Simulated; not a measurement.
LaPd: results and run times by method

The system is a crystal of composition LaPd. A run at the HSE06 level (4 atoms, 6×6×4 k mesh) needed 2.1 min, on 4 threads of an Arm Neoverse V1.

Cell: 4 atoms, space group Cmcm, edges of 5.803, 5.803 and 4.593 Å, angles of 90°, 90° and 140.6°, 24.51 Å³ per atom. Single points with forces and stress, computed with an electronic-structure code. Settings: no spin polarisation.

Method  Basis                         k mesh    Gap (eV)  Pressure (GPa)  Largest force (eV/Å)  Wall time  Hardware
PBEsol  PAW (an earlier set), 420 eV  4×4×4     none      0.6             0.039                 4.2 s      2 threads, Intel Xeon at 2.3 GHz
r²SCAN  PAW (an earlier set), 500 eV  12×12×10  none      3.4             0.072                 85 s       2 threads, Intel Xeon Platinum 8488C (Sapphire Rapids)
HSE06   PAW (an earlier set), 420 eV  6×6×4     none      4.1             0.045                 2.1 min    4 threads, Arm Neoverse V1

No ratio to PBEsol is drawn for r²SCAN or HSE06, since the runs differ in hardware and settings.

Starting cell: 4 atoms, space group Cmcm, edges of 5.866, 5.866 and 4.658 Å, angles of 90°, 90° and 140.3°, 25.61 Å³ per atom. Relaxations of cell and atoms, run with an electronic-structure code. Settings: a 12×12×10 k mesh; no spin polarisation.

Method  Basis                         Relaxed volume (Å³/atom)  Gap (eV)  Wall time  Hardware                                                Notes
PBE     PAW (an earlier set), 420 eV  25.92                     none      4.5 min    2 threads, Intel Xeon Platinum 8488C (Sapphire Rapids)  also fields on a grid
r²SCAN  PAW, 500 eV                   25.58                     none      8.7 min    1 thread, Arm Neoverse V1

No ratio is drawn from the two times, since the runs differ in hardware and settings.

The HSE06 run was launched with:
    dft run input.yaml --threads 4 --pin off --max-ram 10240MiB --backend cpu --events-out ev --progress --plain --runs-dir out

Times are wall-clock times, each measured once on a shared host, where other jobs can slow it. The program was a development build of December 2026, and later builds may differ in speed. Results belong to these settings; their convergence is not shown here.
